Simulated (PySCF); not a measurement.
# How long does B3LYP take for C4H6GdO2?

C4H6GdO2 has 13 atoms, and is taken here with a charge of −1 and with spin multiplicity 1. A run at the B3LYP level (147 basis functions) needed 22 s in PySCF, on 4 threads of an AMD EPYC (Zen 3), building on an earlier run. Every run below took under a minute.

Neighbour distances include: Gd–O 2.14 to 2.17 Å, Gd–C 2.48 to 2.71 Å, C–C 1.42 to 1.51 Å, O–H 0.96 Å. Single points with forces, run with PySCF 2.14.0. Settings: Gd lcecp-1-SVP with ECP53, C def2-SVP, H def2-SVP, O def2-SVP (147 functions); density fitting; 7 f electrons in the core, outside the multiplicity; started from an earlier run. Each run used 4 threads of an AMD EPYC (Zen 3).

| Method | Energy (hartree) | HOMO–LUMO gap (eV) | Wall time |
| --- | --- | --- | --- |
| PBE | −341.88406 | 1.67 | 22 s |
| TPSS | −342.28247 | 1.90 | 33 s |
| B3LYP | −342.23995 | 2.78 | 22 s |
| PBE0 | −341.87540 | 3.28 | 23 s |

No ratio to PBE is drawn for TPSS, B3LYP or PBE0, because of a start from an earlier run. The highest filled level lies above zero in at least one run, where the extra charge is then held only by the finite basis.

The B3LYP run was launched with `OMP_NUM_THREADS=4 python run.py`.

Each time is the wall time of a single run on a host shared with other jobs, which makes it rough. Results belong to these settings; their convergence is not shown here.
